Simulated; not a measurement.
# Timings for Ti8N8: PBE and r²SCAN

The system is a slab of composition Ti8N8. A run at the r²SCAN+rVV10 level (16 atoms, 9×9×1 k mesh) finished in 12 s, on one NVIDIA H100 GPU and 4 threads of an AMD EPYC 7R13 (Zen 3).

Starting cell: 16 atoms, edges of 6.244, 6.244 and 25.253 Å, angles of 90°, 90° and 120°. Relaxation of the atoms, run with an electronic-structure code. Settings: plane waves to 420 eV with PAW (an earlier set); a 6×6×1 k mesh; no spin polarisation. PBE took 17 s on one NVIDIA H100 GPU and 4 threads of an AMD EPYC 7R13 (Zen 3). Result: gap 0.16 eV.

Another structure of this composition: 16 atoms, edges of 6.220, 6.220 and 26.226 Å, angles of 90°, 90° and 120°. Single point with forces, run with an electronic-structure code. Settings: plane waves to 500 eV with PAW (an earlier set); a 9×9×1 k mesh; no spin polarisation. r²SCAN+rVV10 took 12 s on one NVIDIA H100 GPU and 4 threads of an AMD EPYC 7R13 (Zen 3). Result: gap 0.09 eV, largest force 2.404 eV/Å.

The forces show that the atoms are well away from equilibrium.

Times are wall-clock times, each measured once on a shared host, where other jobs can slow it. Other jobs may have used the GPU too. The times of the program are those of a development build of December 2026. Gaps lie between the cell's highest filled and lowest empty level on the k mesh. The results hold for the settings shown, and need not be converged.
